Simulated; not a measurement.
# Timings for MoH4SO4: HF and r²SCAN

MoH4SO4 has 10 atoms, and is taken here as neutral and with spin multiplicity 1. A run at the r²SCAN-D4/def2-SVP level (125 basis functions) needed 6.3 s, on 2 threads of an Arm Neoverse V1. Every run below took under ten seconds.

Neighbour distances include: Mo–S 2.09 Å, Mo–O 2.52 to 2.69 Å, S–O 1.43 to 1.44 Å, Mo–H 1.53 to 1.70 Å. Single points, run with an electronic-structure code. Each run used 2 threads of an Arm Neoverse V1.

| Method | Basis | Energy (hartree) | HOMO–LUMO gap (eV) | Wall time | Notes |
| --- | --- | --- | --- | --- | --- |
| r²SCAN-D4 | def2-SVP (125 functions) | −768.44697 | 0.42 | 6.3 s | no search from other starts; core potential |
| HF | STO-3G (60 functions) | −4625.64559 | – | 4.2 s |  |

No cost ratio is given, since the runs differ in settings.

The r²SCAN-D4/def2-SVP run was launched with `dft run input.yaml --threads 2 --pin off --max-ram 5220MiB --events-out events.jsonl --progress --plain --runs-dir runs`.

Times are wall-clock times, each measured once on a shared host, where other jobs can slow it. The times of the program are those of a development build of December 2026. Unless noted, its times include a search for a lower state from other starts. Results belong to these settings; their convergence is not shown here.
